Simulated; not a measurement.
# What HF and r²SCAN cost for CH6ClGaSi

CH6ClGaSi has 10 atoms, and is taken here as neutral and with spin multiplicity 1. A run at the r²SCAN-D4/def2-SVP level (112 basis functions) took 2.7 s, on 2 threads of an Intel Xeon Platinum 8259CL (Cascade Lake).

Neighbour distances include: Ga–Cl 2.08 Å, Ga–Si 2.53 Å, Ga–C 2.09 Å, Si–C 1.90 Å. No bond of normal length joins CH4ClGaSi, H and H, which come within 0.82 Å. Single points, computed with an electronic-structure code. Each run used 2 threads of an Intel Xeon Platinum 8259CL (Cascade Lake).

| Method | Basis | Energy (hartree) | HOMO–LUMO gap (eV) | Wall time | Notes |
| --- | --- | --- | --- | --- | --- |
| r²SCAN-D4 | def2-SVP (112 functions) | −2715.60518 | 1.97 | 2.7 s | no search from other starts |
| HF | STO-3G (47 functions) | −2681.88202 | – | 0.68 s |  |

No cost ratio is given, since the runs differ in settings.

The r²SCAN-D4/def2-SVP run was launched with `dft run input.yaml --threads 2 --pin off --max-ram 4350MiB --events-out events.jsonl --progress --plain --runs-dir runs`.

Times are wall-clock times, each measured once on a shared host, where other jobs can slow it. The times of the program are those of a development build of December 2026. Unless noted, its times include a search for a lower state from other starts. Results belong to these settings; their convergence is not shown here.
